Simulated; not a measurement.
# Timings for C5H5FN2: r²SCAN, CCSD(T) and more

C5H5FN2 (SMILES C=Cc1nc(F)c[nH]1) has 13 atoms, and is taken here as neutral and with spin multiplicity 1. A run at the CCSD(T)/def2-SVP level (137 basis functions) took 60 s, on 2 threads of an Arm Neoverse V2. Every run below took under five minutes.

Neighbour distances include: C–F 1.32 Å, C–N 1.33 to 1.38 Å, C–C 1.34 to 1.45 Å, N–H 1.01 Å. Single points, computed with an electronic-structure code. Each one ran with 2 threads of an Arm Neoverse V2.
- MP2 (def2-TZVPP, 318 functions; 8 frozen orbitals): 16 s; energy −402.14349 hartree, correlation energy −1.43402 hartree
- CCSD(T) (def2-SVP, 137 functions; 8 frozen orbitals): 60 s; energy −401.48793 hartree, correlation energy −1.23980 hartree

No ratio is drawn from the two times, since the runs differ in settings.

Another geometry was used too. Neighbour distances include: C–F 1.33 Å, C–N 1.32 to 1.37 Å, C–C 1.33 to 1.44 Å, N–H 1.01 Å. Single point, run with an electronic-structure code. Settings: def2-SVP (137 functions); no search from other starts. r²SCAN-D4 took 3.9 s on 2 threads of an Arm Neoverse V2. Result: energy −402.34975 hartree, HOMO–LUMO gap 3.69 eV.

The CCSD(T)/def2-SVP run was launched with `dft run input.yaml --threads 2 --pin off --max-ram 5220MiB --events-out events.jsonl --progress --plain --runs-dir runs`.

Each time is the wall time of a single run on a host shared with other jobs, which makes it rough. The program was a development build of December 2026, and later builds may differ in speed. Unless noted, its times include a search for a lower state from other starts. The results hold for the settings shown, and need not be converged.
